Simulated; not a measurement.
# What PBE and CCSDT(Q) cost for AlBN

AlBN has 3 atoms, and is taken here with a charge of +1 and with spin multiplicity 3, which need not be its ground state. A run at the CCSDT(Q)/cc-pVTZ level (94 basis functions) needed 1.7 min, on one NVIDIA H100 GPU and 2 threads of an AMD EPYC 7R13 (Zen 3). Every run below took under five minutes.

Neighbour distances: Al–N 1.76 Å, Al–B 2.08 Å. Single points, run with an electronic-structure code. Settings: cc-pVTZ (94 functions); unrestricted.

| Method | Energy (hartree) | Correlation energy (hartree) | Wall time | Hardware | Notes |
| --- | --- | --- | --- | --- | --- |
| BLYP | −321.47001 | – | 46 s | 1 × NVIDIA H100 + 2 threads, AMD EPYC 7R13 (Zen 3) |  |
| PBE | −321.23037 | – | 11 s | 1 × NVIDIA H100 + 2 threads, AMD EPYC 7R13 (Zen 3) |  |
| r²SCAN | −321.39958 | – | 31 s | 1 × NVIDIA H100 + 2 threads, AMD EPYC 7R13 (Zen 3) |  |
| HF | −320.60637 | – | 9.5 s | 1 thread, AMD EPYC 7R13 (Zen 3) |  |
| B3LYP | −321.49462 | – | 18 s | 1 × NVIDIA H100 + 2 threads, AMD EPYC 7R13 (Zen 3) |  |
| PBE0 | −321.25679 | – | 14 s | 1 × NVIDIA H100 + 2 threads, AMD EPYC 7R13 (Zen 3) |  |
| ωB97M-V | −321.42981 | – | 46 s | 1 × NVIDIA H100 + 2 threads, AMD EPYC 7R13 (Zen 3) |  |
| B2PLYP | −321.28927 | – | 38 s | 1 × NVIDIA H100 + 2 threads, AMD EPYC 7R13 (Zen 3) | 7 frozen orbitals |
| RPA@PBE | −321.02626 | −0.49908 | 63 s | 1 × NVIDIA H100 + 2 threads, AMD EPYC 7R13 (Zen 3) | 7 frozen orbitals |
| CCSD(T) | −320.86335 | −0.25698 | 27 s | 1 × NVIDIA H100 + 2 threads, AMD EPYC 7R13 (Zen 3) | 7 frozen orbitals |
| CCSDT(Q) | −320.86668 | −0.26031 | 1.7 min | 1 × NVIDIA H100 + 2 threads, AMD EPYC 7R13 (Zen 3) | 7 frozen orbitals |

No ratio to PBE is drawn for the higher levels, because of searches for a lower state. ⟨S²⟩ of the unrestricted determinant reaches 2.90, against 2.00 for a pure spin state. CCSDT(Q) lies 3.33 millihartree below CCSD(T). The T1 diagnostic reaches 0.072, so coupled cluster is less dependable here than usual.

The CCSDT(Q) run was launched with `dft run in.yaml --threads 2 --pin off --events-out ev --progress --plain --max-ram 24576MiB --backend cuda --devices 0, --max-vram 18GiB`.

Each time is the wall time of a single run on a shared host, where other jobs can slow it. Other jobs may have used the GPU too. The times of the program are those of a development build of December 2026. Unless noted, its times include a search for a lower state from other starts. The results hold for the settings shown, and need not be converged.
